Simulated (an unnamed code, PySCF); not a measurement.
# The cost of calculations on C4H4O4

C4H4O4 (SMILES O=C1OCCOC1=O) has 12 atoms, and is taken here as neutral and with spin multiplicity 1. A run at the CCSD(T)/def2-SVP level (132 basis functions) finished in 29 s in the unnamed code, on 4 threads of an Arm Neoverse V1.

Neighbour distances: C–O 1.19 to 1.43 Å, C–C 1.51 to 1.56 Å, C–H 1.10 Å. Single points, run with the unnamed code. Each run used 4 threads of an Arm Neoverse V1.

| Method | Basis | Energy (hartree) | Correlation energy (hartree) | Wall time | Notes |
| --- | --- | --- | --- | --- | --- |
| MP2 | def2-TZVPP (304 functions) | −454.97788 | −1.54883 | 7.5 s | 8 frozen orbitals |
| CCSD(T) | def2-SVP (132 functions) | −454.20505 | −1.31519 | 29 s | 8 frozen orbitals |

No cost ratio is given, since the runs differ in settings.

Another geometry was used too. Neighbour distances: C–O 1.19 to 1.42 Å, C–C 1.52 to 1.55 Å, C–H 1.09 to 1.10 Å. NMR calculation with field gradients and fields on a grid, computed with PySCF 2.14.0 (with in-house routines). Settings: pcSseg-1 (156 functions); density fitting; PBE0. Result: mean C shielding 73.3 ppm, mean H shielding 27.22 ppm, HOMO–LUMO gap 6.30 eV.

Neighbour distances: C–O 1.19 to 1.42 Å, C–C 1.52 to 1.55 Å, C–H 1.09 to 1.10 Å. Single point, computed with the unnamed code. Settings: def2-SVP (132 functions); no search from other starts. r²SCAN-D4 took 1.8 s on 4 threads of an Arm Neoverse V1. Result: energy −455.14872 hartree.

The CCSD(T)/def2-SVP run was launched with `dft run input.yaml --threads 4 --pin off --max-ram 7830MiB --events-out events.jsonl --progress --plain --runs-dir runs`.

Each time is the wall time of a single run on a shared host, where other jobs can slow it. The times of the unnamed code are those of a development build of December 2026. Unless noted, its times include a search for a lower state from other starts. Results belong to these settings; their convergence is not shown here.
